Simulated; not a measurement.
# What HF and r²SCAN cost for B2SiH4F

B2SiH4F (SMILES B1B[SiH]1.F) has 8 atoms, and is taken here as neutral and with spin multiplicity 2. A run at the r²SCAN-D4/def2-SVP level (80 basis functions) needed 5.7 s, on 1 thread of an Arm Neoverse V1.

Neighbour distances include: B–Si 1.93 Å, B–B 1.53 Å, Si–H 1.47 Å, F–H 0.98 Å. No bond of normal length joins B2SiH3 and HF, which come within 2.00 Å. Single points, run with an electronic-structure code. Settings: unrestricted. Each run used 1 thread of an Arm Neoverse V1.

| Method | Basis | Energy (hartree) | Wall time | Notes |
| --- | --- | --- | --- | --- |
| r²SCAN-D4 | def2-SVP (80 functions) | −440.98443 | 5.7 s | no search from other starts |
| HF | STO-3G (28 functions) | −434.46244 | 0.42 s |  |

No ratio is drawn from the two times, since the runs differ in settings. ⟨S²⟩ of the unrestricted determinant reaches 0.96, against 0.75 for a pure spin state.

The r²SCAN-D4/def2-SVP run was launched with `dft run input.yaml --threads 1 --pin off --max-ram 2610MiB --events-out events.jsonl --progress --plain --runs-dir runs`.

Each time is the wall time of a single run on a host shared with other jobs, which makes it rough. The program was a development build of December 2026, and later builds may differ in speed. Unless noted, its times include a search for a lower state from other starts. The results hold for the settings shown, and need not be converged.
